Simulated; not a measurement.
# What PBE and PBE0 cost for C18H18O4

C18H18O4 has 40 atoms, and is taken here with a charge of +1 and with spin multiplicity 2. A run at the PBE0-D4/def2-TZVP level (790 basis functions) needed 11 s, on one NVIDIA H100 GPU and 2 threads of an AMD EPYC 7R13 (Zen 3).

Neighbour distances: C–O 1.39 to 1.44 Å, C–C 1.39 to 1.52 Å, C–H 1.09 to 1.11 Å. Single points, computed with an electronic-structure code. Settings: def2-TZVP (790 functions); unrestricted; no search from other starts; density fitting. Hardware for each run: one NVIDIA H100 GPU and 2 threads of an AMD EPYC 7R13 (Zen 3).
- PBE-D4 (started from an earlier run): 14 s; energy −996.55215 hartree
- PBE0-D4: 11 s; energy −996.59554 hartree
- ωB97M-V (started from an earlier run): 51 s; energy −997.33195 hartree

No ratio to PBE-D4 is drawn for PBE0-D4 or ωB97M-V, because of different settings or a start from an earlier run.

The PBE0-D4 run was launched with `dft run in.yaml --threads 2 --pin off --events-out ev --progress --plain --max-ram 32768MiB --backend cuda --devices 0, --max-vram 18GiB`.

Times are wall-clock times, each measured once on a shared host, where other jobs can slow it. Other jobs may have used the GPU too. The times of the program are those of a development build of December 2026. Results belong to these settings; their convergence is not shown here.
